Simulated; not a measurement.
# The cost of calculations on C3H5NO

C3H5NO (SMILES C=C1NCO1) has 10 atoms, and is taken here as neutral and with spin multiplicity 1. A run at the CCSD(T)/def2-TZVPP level (225 basis functions) needed 2.3 min, on 2 threads of an Arm Neoverse V2. Every run below took under five minutes.

Neighbour distances include: C–O 1.38 to 1.43 Å, C–N 1.41 to 1.46 Å, C–C 1.32 Å, N–H 1.01 Å. Single points, run with an electronic-structure code. Each one ran with 2 threads of an Arm Neoverse V2.

| Method | Basis | Energy (hartree) | Correlation energy (hartree) | HOMO–LUMO gap (eV) | Dipole (D) | Wall time | Notes |
| --- | --- | --- | --- | --- | --- | --- | --- |
| BLYP-D4 | def2-TZVPP (225 functions) | −247.27185 | – | 4.84 | – | 2.7 s |  |
| revPBE-D4 | def2-TZVPP (225 functions) | −247.29056 | – | 4.96 | – | 2.4 s |  |
| B97M-V | def2-TZVPP (225 functions) | −247.30800 | – | 5.50 | – | 11 s |  |
| r²SCAN-D4 | def2-TZVPP (225 functions) | −247.20080 | – | 5.63 | 2.57 | 6.0 s | also forces |
| HF | 6-31++G** (120 functions) | −245.77276 | – | – | 2.80 | 6.5 s | unrestricted; also forces |
| CAM-B3LYP-D4 | def2-TZVPP (225 functions) | −247.22902 | – | 9.19 | – | 3.3 s |  |
| HSE06-D4 | def2-TZVPP (225 functions) | −247.04717 | – | 6.28 | – | 3.0 s |  |
| PBE0-D4 | def2-TZVPP (225 functions) | −247.06024 | – | 7.05 | – | 3.2 s |  |
| PBE-QIDH | def2-TZVPP (225 functions) | −247.01325 | – | – | – | 6.0 s | 5 frozen orbitals |
| MP2 | def2-QZVPP (435 functions) | −246.85123 | −0.98160 | – | – | 23 s | 5 frozen orbitals |
| RPA@PBE | def2-TZVPP (225 functions) | −247.25895 | −1.45473 | – | – | 6.5 s | 5 frozen orbitals |
| CCSD(T) | def2-TZVPP (225 functions) | −246.84290 | −0.98431 | – | – | 2.3 min | 5 frozen orbitals |

On like hardware and at like settings, PBE-QIDH/def2-TZVPP took about 2.3 times as long as BLYP-D4/def2-TZVPP, RPA@PBE/def2-TZVPP about 2.4 times and CCSD(T)/def2-TZVPP about 51 times. No ratio to BLYP-D4/def2-TZVPP is drawn for r²SCAN-D4/def2-TZVPP or MP2/def2-QZVPP, since the runs differ in settings.

The CCSD(T)/def2-TZVPP run was launched with `dft run in.yaml --threads 2 --pin off --events-out ev --progress --plain --max-ram 4352MiB`.

Each time is the wall time of a single run on a shared host, where other jobs can slow it. The program was a development build of December 2026, and later builds may differ in speed. Unless noted, its times include a search for a lower state from other starts. Results belong to these settings; their convergence is not shown here.
